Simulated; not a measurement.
# What r²SCAN and CCSD(T) cost for C6H6OSi

C6H6OSi (SMILES C#CC=C1C=CO[SiH2]1) has 14 atoms, and is taken here as neutral and with spin multiplicity 1. A run at the CCSD(T)/def2-SVP level (146 basis functions) took 35 s, on 4 threads of an Arm Neoverse V1.

Neighbour distances include: Si–O 1.74 Å, Si–C 1.88 Å, C–O 1.36 Å, C–C 1.23 to 1.45 Å. Single points, run with an electronic-structure code. Each run used 4 threads of an Arm Neoverse V1.

| Method | Basis | Energy (hartree) | Correlation energy (hartree) | Wall time | Notes |
| --- | --- | --- | --- | --- | --- |
| MP2 | def2-TZVPP (343 functions) | −595.83027 | −1.27805 | 13 s | 12 frozen orbitals |
| CCSD(T) | def2-SVP (146 functions) | −595.24063 | −1.14131 | 35 s | 12 frozen orbitals |

No ratio is drawn from the two times, since the runs differ in settings.

Another geometry was used too. Neighbour distances include: Si–O 1.66 Å, Si–C 1.89 Å, C–O 1.36 Å, C–C 1.20 to 1.45 Å. Single point, run with an electronic-structure code. Settings: def2-SVP (146 functions); no search from other starts. r²SCAN-D4 took 2.1 s on 4 threads of an Arm Neoverse V1. Result: energy −596.36679 hartree.

The CCSD(T)/def2-SVP run was launched with `dft run input.yaml --threads 4 --pin off --max-ram 7830MiB --events-out events.jsonl --progress --plain --runs-dir runs`.

Each time is the wall time of a single run on a host shared with other jobs, which makes it rough. The times of the program are those of a development build of December 2026. Unless noted, its times include a search for a lower state from other starts. Results belong to these settings; their convergence is not shown here.
